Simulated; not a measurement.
C5H9ClF2: results and run times by method

C5H9ClF2 (SMILES CCC(C)(Cl)C(F)F) has 17 atoms, and is taken here as neutral and with spin multiplicity 1. A run at the CCSD(T)/def2-SVP level (161 basis functions) took 69 s, on 4 threads of an Arm Neoverse V2. Every run below took under five minutes.

Neighbour distances: C–Cl 1.83 Å, C–F 1.35 to 1.37 Å, C–C 1.52 to 1.53 Å, C–H 1.10 to 1.11 Å. Single points, run with an electronic-structure code. Each run used 4 threads of an Arm Neoverse V2.

Method   Basis                       Energy (hartree)  Correlation energy (hartree)  Wall time  Notes
MP2      def2-TZVPP (385 functions)  −854.69129        −1.55319                      14 s       12 frozen orbitals
CCSD(T)  def2-SVP (161 functions)    −853.84082        −1.32077                      69 s       12 frozen orbitals

No ratio is drawn from the two times, since the runs differ in settings.

Another geometry was used too. Neighbour distances: C–Cl 1.80 Å, C–F 1.35 to 1.36 Å, C–C 1.52 to 1.53 Å, C–H 1.09 to 1.10 Å. Single point, computed with an electronic-structure code. Settings: def2-SVP (161 functions); no search from other starts. r²SCAN-D4 took 2.2 s on 4 threads of an Arm Neoverse V2. Result: energy −855.17786 hartree.

The CCSD(T)/def2-SVP run was launched with:
    dft run input.yaml --threads 4 --pin off --max-ram 7830MiB --events-out events.jsonl --progress --plain --runs-dir runs

Times are wall-clock times, each measured once on a shared host, where other jobs can slow it. The program was a development build of December 2026, and later builds may differ in speed. Unless noted, its times include a search for a lower state from other starts. The results hold for the settings shown, and need not be converged.
